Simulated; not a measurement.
# CHBF2O at 2 levels of theory: results, times and hardware

CHBF2O (SMILES FBO[C]F) has 6 atoms, and is taken here as neutral and with spin multiplicity 1. A run at the r²SCAN-D4/def2-SVP level (75 basis functions) finished in 1.7 s, on 2 threads of an Intel Xeon at 2.5 GHz (Skylake/Cascade Lake). Every run below took under ten seconds.

Neighbour distances include: C–F 1.35 Å, C–O 1.25 Å, B–F 1.32 Å, B–O 1.32 Å. Single points, run with an electronic-structure code. Each run used 2 threads of an Intel Xeon at 2.5 GHz (Skylake/Cascade Lake).
- r²SCAN-D4 (def2-SVP, 75 functions; no search from other starts): 1.7 s; energy −338.04450 hartree
- HF (STO-3G, 26 functions): 0.30 s; energy −332.29807 hartree

No cost ratio is given, since the runs differ in settings.

The r²SCAN-D4/def2-SVP run was launched with `dft run input.yaml --threads 2 --pin off --max-ram 4350MiB --events-out events.jsonl --progress --plain --runs-dir runs`.

Times are wall-clock times, each measured once on a shared host, where other jobs can slow it. The times of the program are those of a development build of December 2026. Unless noted, its times include a search for a lower state from other starts. Results belong to these settings; their convergence is not shown here.
